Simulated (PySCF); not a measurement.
# C5H9FS2 at 2 levels of theory: results, times and hardware

C5H9FS2 (SMILES CSC1SC1CCF) has 17 atoms, and is taken here as neutral and with spin multiplicity 1. A run at the PBE0/def2-SVP level (165 basis functions) needed 12 s in PySCF, on 1 thread of an Intel Xeon Platinum 8488C (Sapphire Rapids). Every run below took under a minute.

Neighbour distances: C–S 1.79 to 1.82 Å, C–F 1.37 Å, C–C 1.48 to 1.53 Å, C–H 1.08 to 1.10 Å. NMR calculation, run with PySCF 2.14.0 (with in-house routines). Settings: pcSseg-1 (195 functions); density fitting; continuum solvent, chloroform. WP04 took 29 s on 1 thread of an Intel Xeon Platinum 8488C (Sapphire Rapids). Result: mean C shielding 121.7 ppm, mean H shielding 28.88 ppm, HOMO–LUMO gap 5.49 eV.

The geometry is the same as above. Single point, run with PySCF 2.14.0 (with in-house routines). Settings: def2-SVP (165 functions); density fitting; continuum solvent, chloroform. PBE0 took 12 s on 1 thread of an Intel Xeon Platinum 8488C (Sapphire Rapids). Result: energy −1091.08031 hartree, HOMO–LUMO gap 6.63 eV, dipole 3.11 D.

Times are wall-clock times, each measured once on a shared host, where other jobs can slow it. Results belong to these settings; their convergence is not shown here.
